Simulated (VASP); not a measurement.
# As8O11: results and run times by method

The system is a supercell of composition As8O11. A run at the r²SCAN level (19 atoms, 3×3×3 k mesh) took 18 min in VASP, with 4 MPI ranks on an AMD EPYC 7R13 (Zen 3).

Cell: 19 atoms, edges of 7.830 Å, angles of 60°, 17.87 Å³ per atom. Single points with forces, stress and populations, computed with VASP 6.6.1. Settings: a 3×3×3 k mesh; spin-polarised.
- PBE (plane waves to 520 eV with PAW (As, O)): 9.2 min with 1 MPI rank on an AMD EPYC (Zen 5); gap 2.55 eV, pressure 2.2 GPa, largest force 0.305 eV/Å
- r²SCAN (plane waves to 580 eV with PAW (As, O); also field gradients): 18 min with 4 MPI ranks on an AMD EPYC 7R13 (Zen 3); gap 2.90 eV, pressure −2.6 GPa, largest force 0.533 eV/Å

No cost ratio is given, since the runs differ in hardware and settings. The time of r²SCAN includes a first step with PBE, which took 4.1 min.

Each step of the r²SCAN run was launched with `mpirun -np 4 vasp_std > vasp.out`.

Times are wall-clock times, each measured once on a shared host, where other jobs can slow it. Gaps lie between the cell's highest filled and lowest empty level on the k mesh. The results hold for the settings shown, and need not be converged.
